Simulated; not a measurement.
# CH4BLi: results and run times by method

CH4BLi has 7 atoms, and is taken here as neutral and with spin multiplicity 1. A run at the B3LYP-D4/def2-TZVPP level (137 basis functions) took 3.3 s, on 2 threads of an Intel Xeon Platinum 8488C (Sapphire Rapids). Every run below took under ten seconds.

Neighbour distances include: B–C 1.58 Å, Li–C 2.10 Å, C–H 1.09 to 1.13 Å, B–H 1.21 Å. Single points, run with an electronic-structure code. Settings: def2-TZVPP (137 functions). Each run used 2 threads of an Intel Xeon Platinum 8488C (Sapphire Rapids).
- PBE-D4: 2.1 s; energy −72.63470 hartree
- r²SCAN-D4: 4.4 s; energy −72.70412 hartree
- B3LYP-D4: 3.3 s; energy −72.78051 hartree
- PBE0-D4: 1.6 s; energy −72.64375 hartree, HOMO–LUMO gap 1.15 eV
- ωB97M-V: 4.2 s; energy −72.69009 hartree

With matching settings and hardware, r²SCAN-D4 took about 2.1 times as long as PBE-D4, and ωB97M-V about 2.0 times.

The B3LYP-D4 run was launched with `dft run in.yaml --threads 2 --pin off --events-out ev --progress --plain --max-ram 4352MiB`.

Each time is the wall time of a single run on a host shared with other jobs, which makes it rough. The program was a development build of December 2026, and later builds may differ in speed. Unless noted, its times include a search for a lower state from other starts. The results hold for the settings shown, and need not be converged.
